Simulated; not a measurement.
# The cost of calculations on C48H34O16S8

C48H34O16S8 has 106 atoms, and is taken here with a charge of −1 and with spin multiplicity 2. A run at the PBE0-D4/def2-SVP level (1210 basis functions) took 24 s, on one NVIDIA H100 GPU and 11 threads of an AMD EPYC 7R13 (Zen 3). Every run below took under a minute.

Neighbour distances: C–S 1.74 to 1.76 Å, C–O 1.36 to 1.43 Å, C–C 1.38 to 1.53 Å, C–H 1.09 to 1.12 Å. Single points, run with an electronic-structure code. Settings: def2-SVP (1210 functions); unrestricted; no search from other starts; density fitting. Each one ran with one NVIDIA H100 GPU and 11 threads of an AMD EPYC 7R13 (Zen 3).

| Method | Energy (hartree) | Wall time | Notes |
| --- | --- | --- | --- |
| PBE-D4 | −6230.70823 | 9.5 s | started from an earlier run |
| revPBE-D4 | −6234.45267 | 8.5 s | started from an earlier run |
| PBE0-D4 | −6231.01851 | 24 s |  |

No ratio to PBE-D4 is drawn for PBE0-D4, since the runs differ in settings. The highest filled level lies above zero in at least one run, where the extra charge is then held only by the finite basis.

The PBE0-D4 run was launched with `dft run in.yaml --threads 11 --pin off --events-out ev --progress --plain --max-ram 166912MiB --backend cuda --devices 0, --max-vram 75GiB`.

Each time is the wall time of a single run on a host shared with other jobs, which makes it rough. The times of the program are those of a development build of December 2026. Results belong to these settings; their convergence is not shown here.
